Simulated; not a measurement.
# What HF and r²SCAN cost for AlGeSiH4

AlGeSiH4 (SMILES [AlH2-]1[SiH+][GeH]1) has 7 atoms, and is taken here as neutral and with spin multiplicity 2. A run at the r²SCAN-D4/def2-SVP level (88 basis functions) took 5.7 s, on 2 threads of an Arm Neoverse V2.

Neighbour distances include: Ge–Si 2.39 Å, Al–Ge 2.55 Å, Al–Si 2.48 Å, Ge–H 1.62 Å. Single points, run with an electronic-structure code. Settings: unrestricted. Each one ran with 2 threads of an Arm Neoverse V2.
- r²SCAN-D4 (def2-SVP, 88 functions; no search from other starts): 5.7 s; energy −2610.74144 hartree
- HF (STO-3G, 40 functions): 1.2 s; energy −2578.54877 hartree

No ratio is drawn from the two times, since the runs differ in settings. ⟨S²⟩ of the unrestricted determinant reaches 1.28, against 0.75 for a pure spin state.

The r²SCAN-D4/def2-SVP run was launched with `dft run input.yaml --threads 2 --pin off --max-ram 4350MiB --events-out events.jsonl --progress --plain --runs-dir runs`.

Each time is the wall time of a single run on a host shared with other jobs, which makes it rough. The program was a development build of December 2026, and later builds may differ in speed. Unless noted, its times include a search for a lower state from other starts. Results belong to these settings; their convergence is not shown here.
